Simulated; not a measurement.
# CaMg2Al6O12 at 2 levels of theory: results, times and hardware

The system is a periodic cell of composition CaMg2Al6O12. A run at the r²SCAN level (21 atoms, 3×3×8 k mesh) took 88 s, on 1 thread of an Arm Neoverse V1.

Cell: 21 atoms, space group P-6, edges of 8.833, 8.833 and 2.831 Å, angles of 90°, 90° and 120°, 9.11 Å³ per atom. Single points with forces, stress, populations and field gradients, computed with an electronic-structure code. Settings: a 3×3×8 k mesh; no spin polarisation. Hardware for each run: 1 thread of an Arm Neoverse V1.
- PBE (plane waves to 420 eV with PAW): 43 s; gap 3.28 eV, pressure 0.4 GPa, largest force 0.105 eV/Å
- r²SCAN (plane waves to 500 eV with PAW; also fields on a grid): 88 s; gap 3.80 eV, pressure −6.3 GPa, largest force 0.138 eV/Å

No ratio is drawn from the two times, since the runs differ in settings.

The r²SCAN run was launched with `dft run input.yaml --threads 1 --pin off --max-ram 2560MiB --backend cpu --events-out ev --progress --plain --runs-dir out`.

Each time is the wall time of a single run on a host shared with other jobs, which makes it rough. The times of the program are those of a development build of December 2026. Gaps are read on the k mesh, which can miss the band edges. Results belong to these settings; their convergence is not shown here.
